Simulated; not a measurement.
ZnO5: results and run times by method

The system is a crystal of composition ZnO5. A run at the r²SCAN level (6 atoms, 6×6×10 k mesh) needed 49 s, on 1 thread of an Intel Xeon Platinum 8488C (Sapphire Rapids). Every run below took under five minutes.

Cell: 6 atoms, space group P6/mmm, edges of 6.491, 6.491 and 3.583 Å, angles of 90°, 90° and 120°, 21.79 Å³ per atom. Single points with forces, stress and populations, run with an electronic-structure code. Settings: a 6×6×10 k mesh; spin-polarised. Hardware for each run: 1 thread of an Intel Xeon Platinum 8488C (Sapphire Rapids).

Method  Basis        Gap (eV)  Pressure (GPa)  Largest force (eV/Å)  Net moment (μB)  Wall time  Notes
PBE     PAW, 420 eV  0.57      0.0             0.000                 4.00             83 s       also bands on a path, DOS, Bader charges and fields on a grid
r²SCAN  PAW, 500 eV  1.16      −1.9            0.854                 4.00             49 s

No ratio is drawn from the two times, since the runs differ in settings.

The r²SCAN run was launched with:
    dft run input.yaml --threads 1 --pin off --max-ram 2560MiB --backend cpu --events-out ev --progress --plain --runs-dir out

Times are wall-clock times, each measured once on a host shared with other jobs, which makes it rough. The times of the program are those of a development build of December 2026. With spin, its times can include a search for a lower state. Gaps are read on the k mesh, which can miss the band edges. Some runs may not have reached the lowest state. Results belong to these settings; their convergence is not shown here.
